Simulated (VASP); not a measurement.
# Timings for PrCuO2: PBE and r²SCAN

The system is a crystal of composition PrCuO2. A run at the r²SCAN level (4 atoms, 6×6×6 k mesh) took 84 min in VASP, with 1 MPI rank on an AMD EPYC (Zen 3).

Cell: 4 atoms, space group R-3m, edges of 6.094 Å, angles of 35.8°, 17.34 Å³ per atom. Single points with forces, stress, populations and fields on a grid, run with VASP 6.6.1. Settings: spin-polarised.

| Method | Basis | k mesh | Gap (eV) | Pressure (GPa) | Largest force (eV/Å) | Net moment (μB) | Wall time | Hardware |
| --- | --- | --- | --- | --- | --- | --- | --- | --- |
| PBE | PAW (Cu, O, Pr), 520 eV | 8×8×8 | none | −0.1 | 0.528 | 2.00 | 13 min | 1 MPI rank, AMD EPYC 9R45 (Zen 5) |
| r²SCAN | PAW (Cu, O, Pr), 800 eV | 6×6×6 | none | −1.7 | 0.802 | 2.00 | 84 min | 1 MPI rank, AMD EPYC (Zen 3) |

No cost ratio is given, since the runs differ in hardware and settings. The forces show that the atoms are well away from equilibrium. The time of r²SCAN includes a first step with PBE, which took 22 min.

Each step of the r²SCAN run was launched with `mpirun -np 1 vasp_std > vasp.out`.

Times are wall-clock times, each measured once on a host shared with other jobs, which makes it rough. Some runs may not have reached the lowest state. The results hold for the settings shown, and need not be converged.
